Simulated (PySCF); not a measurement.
# C4H5FO5: results and run times by method

C4H5FO5 (SMILES O=COC1OCOC(F)O1) has 15 atoms, and is taken here as neutral and with spin multiplicity 1. An NMR calculation at the PBE0/pcSseg-1 level (195 basis functions) finished in 61 s in PySCF, on 1 thread of an Arm Neoverse N1.

Neighbour distances: C–F 1.38 Å, C–O 1.19 to 1.42 Å, C–H 1.09 to 1.10 Å. NMR calculations, computed with PySCF 2.14.0 (with in-house routines). Settings: density fitting. Each run used 1 thread of an Arm Neoverse N1.

| Method | Basis | Mean C shielding (ppm) | Mean H shielding (ppm) | HOMO–LUMO gap (eV) | Wall time | Notes |
| --- | --- | --- | --- | --- | --- | --- |
| OLYP | MINI (55 functions) | 127.8 | 24.04 | 5.16 | 16 s |  |
| PBE0 | pcSseg-1 (195 functions) | 70.9 | 25.13 | 8.45 | 61 s | also field gradients and fields on a grid |
| mPW1PW91 | 6-31G (100 functions) | 92.0 | 26.13 | 8.29 | 19 s |  |

No ratio to OLYP/MINI is drawn for PBE0/pcSseg-1 or mPW1PW91/6-31G, since the runs differ in settings.

Each time is the wall time of a single run on a shared host, where other jobs can slow it. Results belong to these settings; their convergence is not shown here.
